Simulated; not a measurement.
# ZnInSi2H5 at 2 levels of theory: results, times and hardware

ZnInSi2H5 has 9 atoms, and is taken here as neutral and with spin multiplicity 1. A run at the r²SCAN-D4/def2-SVP level (118 basis functions) needed 1.7 s, on 2 threads of an Intel Xeon 6975P-C (Granite Rapids). Every run below took under ten seconds.

Neighbour distances: In–Si 3.13 Å, Zn–Si 2.47 Å, Si–Si 2.35 Å, Si–H 1.47 to 1.53 Å. No bond of normal length joins ZnInSi2H4 and H, which come within 2.30 Å. Single points, run with an electronic-structure code. Each run used 2 threads of an Intel Xeon 6975P-C (Granite Rapids).

| Method | Basis | Energy (hartree) | HOMO–LUMO gap (eV) | Wall time | Notes |
| --- | --- | --- | --- | --- | --- |
| r²SCAN-D4 | def2-SVP (118 functions) | −2551.00393 | 1.24 | 1.7 s | no search from other starts; core potential |
| HF | STO-3G (68 functions) | −8014.11037 | – | 4.2 s |  |

No cost ratio is given, since the runs differ in settings.

The r²SCAN-D4/def2-SVP run was launched with `dft run input.yaml --threads 2 --pin off --max-ram 4350MiB --events-out events.jsonl --progress --plain --runs-dir runs`.

Each time is the wall time of a single run on a host shared with other jobs, which makes it rough. The times of the program are those of a development build of December 2026. Unless noted, its times include a search for a lower state from other starts. Results belong to these settings; their convergence is not shown here.
